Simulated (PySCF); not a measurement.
# Timings for C4H6BrNSi: OPBE and PBE0

C4H6BrNSi (SMILES [SiH3]c1c[nH]c(Br)c1) has 13 atoms, and is taken here as neutral and with spin multiplicity 1. An NMR calculation at the PBE0/pcSseg-1 level (180 basis functions) took 19 s in PySCF, on 1 thread of an Intel Xeon 6975P-C (Granite Rapids). Every run below took under a minute.

Neighbour distances include: C–Br 1.88 Å, Si–C 1.87 Å, C–N 1.36 Å, C–C 1.36 to 1.42 Å. NMR calculation with field gradients, computed with PySCF 2.14.0 (with in-house routines). Settings: pcSseg-1 (180 functions); density fitting. PBE0 took 19 s on 1 thread of an Intel Xeon 6975P-C (Granite Rapids). Result: mean C shielding 66.8 ppm, mean H shielding 25.93 ppm, HOMO–LUMO gap 6.42 eV.

Another geometry was used too. Neighbour distances include: C–Br 1.88 Å, Si–C 1.86 Å, C–N 1.36 Å, C–C 1.36 to 1.44 Å. NMR calculation, computed with PySCF 2.14.0 (with in-house routines). Settings: def2-SVP (150 functions); density fitting. OPBE took 16 s on 1 thread of an Intel Xeon 6975P-C (Granite Rapids). Result: mean C shielding 85.2 ppm, mean H shielding 26.25 ppm, HOMO–LUMO gap 4.52 eV.

Times are wall-clock times, each measured once on a shared host, where other jobs can slow it. The results hold for the settings shown, and need not be converged.
